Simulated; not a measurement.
# How long does r²SCAN take for LiPNH?

LiPNH (SMILES [Li][PH]#N) has 4 atoms, and is taken here as neutral and with spin multiplicity 1. A run at the r²SCAN-D4/def2-SVP level (46 basis functions) needed 0.74 s, on 1 thread of an Intel Xeon Platinum 8488C (Sapphire Rapids).

Neighbour distances: P–N 1.49 Å, Li–P 2.29 Å, P–H 1.49 Å. Single points, run with an electronic-structure code. Each run used 1 thread of an Intel Xeon Platinum 8488C (Sapphire Rapids).
- r²SCAN-D4 (def2-SVP, 46 functions; no search from other starts): 0.74 s; energy −403.91380 hartree
- HF (STO-3G, 20 functions): 0.08 s; energy −398.42251 hartree

No cost ratio is given, since the runs differ in settings.

The r²SCAN-D4/def2-SVP run was launched with `dft run input.yaml --threads 1 --pin off --max-ram 2610MiB --events-out events.jsonl --progress --plain --runs-dir runs`.

Each time is the wall time of a single run on a host shared with other jobs, which makes it rough. The program was a development build of December 2026, and later builds may differ in speed. Unless noted, its times include a search for a lower state from other starts. The results hold for the settings shown, and need not be converged.
